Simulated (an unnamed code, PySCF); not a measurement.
What r²SCAN cost for C3H4BrF

C3H4BrF (SMILES CC(F)=CBr) has 9 atoms, and is taken here as neutral and with spin multiplicity 3, which need not be its ground state. A run at the r²SCAN-D4/def2-SVP level (108 basis functions) needed 3.9 s in the unnamed code, on 2 threads of an Intel Xeon at 2.7 GHz.

Neighbour distances: C–Br 1.89 Å, C–F 1.35 Å, C–C 1.33 to 1.49 Å, C–H 1.08 to 1.09 Å. Single point, computed with PySCF 2.14.0. Settings: 6-31G* (96 functions); unrestricted; SVWN5. Result: energy −2784.86606 hartree, dipole 9.61 D.

Another geometry was used too. Neighbour distances: C–Br 1.89 Å, C–F 1.35 Å, C–C 1.32 to 1.49 Å, C–H 1.08 to 1.09 Å. Single point, computed with the unnamed code. Settings: def2-SVP (108 functions); unrestricted; no search from other starts. r²SCAN-D4 took 3.9 s on 2 threads of an Intel Xeon at 2.7 GHz. Result: energy −2789.95078 hartree.

The r²SCAN-D4/def2-SVP run was launched with:
    dft run input.yaml --threads 2 --pin off --max-ram 4350MiB --events-out events.jsonl --progress --plain --runs-dir runs

Each time is the wall time of a single run on a host shared with other jobs, which makes it rough. The times of the unnamed code are those of a development build of December 2026. The results hold for the settings shown, and need not be converged.
